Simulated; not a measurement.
# How long does CCSD(T) take for C3H10OSeSi?

C3H10OSeSi (SMILES CC(C)[Se][SiH2]O) has 16 atoms, and is taken here as neutral and with spin multiplicity 1. A run at the CCSD(T)/def2-SVP level (156 basis functions) needed 42 s, on 4 threads of an Arm Neoverse V1. Every run below took under a minute.

Neighbour distances include: Si–Se 2.27 Å, C–Se 2.00 Å, Si–O 1.67 Å, C–C 1.52 Å. Single points, computed with an electronic-structure code. Hardware for each run: 4 threads of an Arm Neoverse V1.

| Method | Basis | Energy (hartree) | Correlation energy (hartree) | Wall time | Notes |
| --- | --- | --- | --- | --- | --- |
| MP2 | def2-TZVPP (354 functions) | −2884.40635 | −1.17427 | 11 s | 18 frozen orbitals |
| CCSD(T) | def2-SVP (156 functions) | −2883.65138 | −1.05117 | 42 s | 18 frozen orbitals |

No cost ratio is given, since the runs differ in settings.

Another geometry was used too. Neighbour distances include: Si–Se 2.29 Å, C–Se 2.01 Å, Si–O 1.62 Å, C–C 1.52 Å. Single point, run with an electronic-structure code. Settings: def2-SVP (156 functions); no search from other starts. r²SCAN-D4 took 2.3 s on 4 threads of an Arm Neoverse V1. Result: energy −2885.99892 hartree.

The CCSD(T)/def2-SVP run was launched with `dft run input.yaml --threads 4 --pin off --max-ram 7830MiB --events-out events.jsonl --progress --plain --runs-dir runs`.

Each time is the wall time of a single run on a host shared with other jobs, which makes it rough. The program was a development build of December 2026, and later builds may differ in speed. Unless noted, its times include a search for a lower state from other starts. Results belong to these settings; their convergence is not shown here.
